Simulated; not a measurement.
# Si3H3O: results and run times by method

Si3H3O has 7 atoms, and is taken here as neutral and with spin multiplicity 2. A run at the r²SCAN-D4/def2-SVP level (83 basis functions) needed 5.4 s, on 2 threads of an AMD EPYC 7R43 (Zen 3). Every run below took under ten seconds.

Neighbour distances: Si–Si 2.18 to 2.29 Å, Si–O 1.52 Å, Si–H 1.51 Å. No bond of normal length joins Si3HO, H and H, which come within 0.80 Å. Single points, computed with an electronic-structure code. Settings: unrestricted. Hardware for each run: 2 threads of an AMD EPYC 7R43 (Zen 3).
- r²SCAN-D4 (def2-SVP, 83 functions; no search from other starts): 5.4 s; energy −944.85922 hartree
- HF (STO-3G, 35 functions): 4.5 s; energy −932.08660 hartree

No ratio is drawn from the two times, since the runs differ in settings. ⟨S²⟩ of the unrestricted determinant reaches 2.52, against 0.75 for a pure spin state.

The r²SCAN-D4/def2-SVP run was launched with `dft run input.yaml --threads 2 --pin off --max-ram 4350MiB --events-out events.jsonl --progress --plain --runs-dir runs`.

Times are wall-clock times, each measured once on a shared host, where other jobs can slow it. The program was a development build of December 2026, and later builds may differ in speed. Unless noted, its times include a search for a lower state from other starts. Results belong to these settings; their convergence is not shown here.
